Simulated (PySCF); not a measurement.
# The cost of calculations on C4H7O5S

C4H7O5S (SMILES CCOC(=O)CS(=O)(=O)[O-]) has 17 atoms, and is taken here with a charge of −1 and with spin multiplicity 1. An NMR calculation at the B3LYP/pcSseg-1 level (212 basis functions) took 61 s in PySCF, on 1 thread of an Intel Xeon at 2.3 GHz. Every run below took under five minutes.

Neighbour distances include: S–O 1.45 to 1.46 Å, C–S 1.89 Å, C–O 1.21 to 1.42 Å, C–C 1.46 to 1.52 Å. NMR calculations, run with PySCF 2.14.0 (with in-house routines). Settings: pcSseg-1 (212 functions); density fitting. Each run used 1 thread of an Intel Xeon at 2.3 GHz.
- PBE: 91 s; mean C shielding 103.5 ppm, mean H shielding 28.56 ppm, HOMO–LUMO gap 3.83 eV
- B3LYP: 61 s; mean C shielding 100.8 ppm, mean H shielding 28.80 ppm, HOMO–LUMO gap 5.88 eV
- PBE0: 53 s; mean C shielding 107.0 ppm, mean H shielding 28.71 ppm, HOMO–LUMO gap 6.44 eV

No ratio to PBE is drawn for B3LYP or PBE0, because of possibly different loads on the hosts.

Times are wall-clock times, each measured once on a shared host, where other jobs can slow it. The results hold for the settings shown, and need not be converged.
